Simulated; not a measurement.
# Timings for CH4GaNaSi: HF and r²SCAN

CH4GaNaSi has 8 atoms, and is taken here as neutral and with spin multiplicity 1. A run at the r²SCAN-D4/def2-SVP level (99 basis functions) took 2.7 s, on 2 threads of an Arm Neoverse V2. Every run below took under ten seconds.

Neighbour distances include: Ga–Si 2.58 Å, Na–Si 2.80 Å, Si–C 1.96 Å, Na–H 2.40 Å. Single points, run with an electronic-structure code. Each one ran with 2 threads of an Arm Neoverse V2.

| Method | Basis | Energy (hartree) | Wall time | Notes |
| --- | --- | --- | --- | --- |
| r²SCAN-D4 | def2-SVP (99 functions) | −2416.55439 | 2.7 s | no search from other starts |
| HF | STO-3G (45 functions) | −2385.84905 | 1.2 s |  |

No cost ratio is given, since the runs differ in settings.

The r²SCAN-D4/def2-SVP run was launched with `dft run input.yaml --threads 2 --pin off --max-ram 4350MiB --events-out events.jsonl --progress --plain --runs-dir runs`.

Times are wall-clock times, each measured once on a host shared with other jobs, which makes it rough. The program was a development build of December 2026, and later builds may differ in speed. Unless noted, its times include a search for a lower state from other starts. The results hold for the settings shown, and need not be converged.
